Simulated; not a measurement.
# SiH5O at 12 levels of theory: results, times and hardware

SiH5O has 7 atoms, and is taken here as neutral and with spin multiplicity 2. A run at the CCSD(T)/def2-TZVPP level (143 basis functions) needed 20 s, on 2 threads of an Intel Xeon Platinum 8488C (Sapphire Rapids). Every run below took under a minute.

Neighbour distances: Si–O 1.65 Å, Si–H 1.48 to 1.49 Å, O–H 0.96 Å. No bond of normal length joins SiH4O and H, which come within 2.69 Å. Single points, run with an electronic-structure code. Settings: unrestricted. Hardware for each run: 2 threads of an Intel Xeon Platinum 8488C (Sapphire Rapids).

| Method | Basis | Energy (hartree) | Correlation energy (hartree) | Wall time | Notes |
| --- | --- | --- | --- | --- | --- |
| BLYP-D4 | def2-TZVPP (143 functions) | −367.68067 | – | 1.3 s |  |
| PBE-D4 | def2-TZVPP (143 functions) | −367.45909 | – | 1.2 s |  |
| B97M-V | def2-TZVPP (143 functions) | −367.59922 | – | 8.0 s |  |
| r²SCAN-D4 | def2-TZVPP (143 functions) | −367.63251 | – | 2.1 s |  |
| HF | STO-3G (19 functions) | −362.22881 | – | 0.10 s |  |
| B3LYP-D4 | def2-TZVPP (143 functions) | −367.73343 | – | 1.6 s |  |
| PBE0-D4 | def2-TZVPP (143 functions) | −367.49315 | – | 1.8 s |  |
| ωB97M-V | def2-TZVPP (143 functions) | −367.63619 | – | 4.0 s |  |
| PBE-QIDH | def2-TZVPP (143 functions) | −367.40009 | – | 2.0 s | 6 frozen orbitals |
| MP2 | def2-QZVPP (277 functions) | −367.13002 | −0.40661 | 6.5 s | 6 frozen orbitals |
| RPA@PBE | def2-TZVPP (143 functions) | −367.34226 | −0.66233 | 2.2 s | 6 frozen orbitals |
| CCSD(T) | def2-TZVPP (143 functions) | −367.12323 | −0.41344 | 20 s | 6 frozen orbitals |

No ratio to PBE-D4/def2-TZVPP is drawn for the higher levels, because of different settings or searches for a lower state.

The CCSD(T)/def2-TZVPP run was launched with `dft run in.yaml --threads 2 --pin off --events-out ev --progress --plain --max-ram 4352MiB`.

Times are wall-clock times, each measured once on a shared host, where other jobs can slow it. The program was a development build of December 2026, and later builds may differ in speed. Unless noted, its times include a search for a lower state from other starts. Results belong to these settings; their convergence is not shown here.
